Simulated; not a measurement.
# Timings for C2H11BO2Si: PBE0, CCSD(T) and more

C2H11BO2Si (SMILES C[SiH2]O[BH-](C)[OH2+]) has 17 atoms, and is taken here as neutral and with spin multiplicity 1. A run at the CCSD(T)/def2-SVP level (143 basis functions) needed 84 s, on 2 threads of an Arm Neoverse N1. Every run below took under five minutes.

Neighbour distances include: Si–O 1.66 Å, Si–C 1.88 Å, B–O 1.42 to 1.84 Å, B–C 1.58 Å. Single points, run with an electronic-structure code. Each one ran with 2 threads of an Arm Neoverse N1.
- PBE0 (def2-SVPD, 218 functions; also forces): 20 s; energy −547.03004 hartree, HOMO–LUMO gap 7.30 eV, dipole 3.47 D
- MP2 (def2-TZVPP, 351 functions; 10 frozen orbitals): 25 s; energy −546.79542 hartree, correlation energy −1.09264 hartree
- CCSD(T) (def2-SVP, 143 functions; 10 frozen orbitals): 84 s; energy −546.26047 hartree, correlation energy −0.96639 hartree

No ratio to PBE0/def2-SVPD is drawn for MP2/def2-TZVPP or CCSD(T)/def2-SVP, since the runs differ in settings.

The CCSD(T)/def2-SVP run was launched with `dft run input.yaml --threads 2 --pin off --max-ram 6090MiB --events-out events.jsonl --progress --plain --runs-dir runs`.

Times are wall-clock times, each measured once on a host shared with other jobs, which makes it rough. The times of the program are those of a development build of December 2026. Unless noted, its times include a search for a lower state from other starts. The results hold for the settings shown, and need not be converged.
